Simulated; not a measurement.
# The cost of calculations on CH5Si2

CH5Si2 has 8 atoms, and is taken here with a charge of −1 and with spin multiplicity 1. A run at the CCSD(T)/def2-TZVPPD level (218 basis functions) finished in 68 s, on 2 threads of an Arm Neoverse V1.

Neighbour distances: Si–Si 2.40 Å, Si–C 1.76 Å, Si–H 1.51 Å, C–H 1.09 Å. Single points, computed with an electronic-structure code. Settings: def2-TZVPPD (218 functions). Each run used 2 threads of an Arm Neoverse V1.
- PBE-D4: 2.9 s; energy −619.75765 hartree
- r²SCAN-D4: 6.5 s; energy −620.02651 hartree
- B3LYP-D4: 4.0 s; energy −620.16878 hartree
- PBE0-D4: 4.0 s; energy −619.81485 hartree, HOMO–LUMO gap 4.51 eV
- ωB97M-V: 14 s; energy −620.03164 hartree
- CCSD(T) (11 frozen orbitals): 68 s; energy −619.12259 hartree, correlation energy −0.50209 hartree

At the same numerical settings on the same kind of machine, r²SCAN-D4 took about 2.2 times as long as PBE-D4, ωB97M-V about 4.8 times and CCSD(T) about 23 times.

The CCSD(T) run was launched with `dft run in.yaml --threads 2 --pin off --events-out ev --progress --plain --max-ram 4352MiB`.

Each time is the wall time of a single run on a host shared with other jobs, which makes it rough. The program was a development build of December 2026, and later builds may differ in speed. Unless noted, its times include a search for a lower state from other starts. Results belong to these settings; their convergence is not shown here.
